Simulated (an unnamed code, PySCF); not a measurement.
# C4H7OP: results and run times by method

C4H7OP (SMILES O=[PH]1C=CCC1) has 13 atoms, and is taken here as neutral and with spin multiplicity 1. A run at the CCSD(T)/def2-SVP level (123 basis functions) took 19 s in the unnamed code, on 2 threads of an Intel Xeon at 2.7 GHz.

Neighbour distances include: P–O 1.46 Å, C–P 1.81 to 1.84 Å, C–C 1.33 to 1.53 Å, P–H 1.40 Å. NMR calculations, run with PySCF 2.14.0 (with in-house routines). Settings: density fitting. Each run used 1 thread of an AMD EPYC 9R45 (Zen 5).

| Method | Basis | Mean C shielding (ppm) | Mean H shielding (ppm) | HOMO–LUMO gap (eV) | Notes |
| --- | --- | --- | --- | --- | --- |
| BLYP | ANO-RCC-VDZP (123 functions) | 96.9 | 27.32 | 4.65 | also field gradients and a triplet excitation |
| LC-ωPBE | pcSseg-1 (144 functions) | 100.9 | 27.52 | 11.94 |  |
| PBE0 | pcSseg-1 (144 functions) | 98.0 | 27.37 | 6.91 | also field gradients and fields on a grid |

No ratio to BLYP/ANO-RCC-VDZP is drawn for LC-ωPBE/pcSseg-1 or PBE0/pcSseg-1, since the runs differ in settings.

Another geometry was used too. Neighbour distances include: P–O 1.50 Å, C–P 1.82 to 1.85 Å, C–C 1.34 to 1.54 Å, P–H 1.43 Å. Single points, computed with the unnamed code. Each one ran with 2 threads of an Intel Xeon at 2.7 GHz.

| Method | Basis | Energy (hartree) | Correlation energy (hartree) | Wall time | Notes |
| --- | --- | --- | --- | --- | --- |
| MP2 | def2-TZVPP (295 functions) | −572.30753 | −1.04625 | 13 s | 10 frozen orbitals |
| CCSD(T) | def2-SVP (123 functions) | −571.78006 | −0.92707 | 19 s | 10 frozen orbitals |

No cost ratio is given, since the runs differ in settings.

Neighbour distances include: P–O 1.46 Å, C–P 1.81 to 1.84 Å, C–C 1.33 to 1.53 Å, P–H 1.40 Å. Single point, run with the unnamed code. Settings: def2-SVP (123 functions); no search from other starts. r²SCAN-D4 took 1.9 s on 2 threads of an Intel Xeon at 2.7 GHz. Result: energy −572.76616 hartree.

The CCSD(T)/def2-SVP run was launched with `dft run input.yaml --threads 2 --pin off --max-ram 4350MiB --events-out events.jsonl --progress --plain --runs-dir runs`.

Each time is the wall time of a single run on a host shared with other jobs, which makes it rough. The unnamed code was a development build of December 2026, and later builds may differ in speed. Unless noted, its times include a search for a lower state from other starts. Results belong to these settings; their convergence is not shown here.
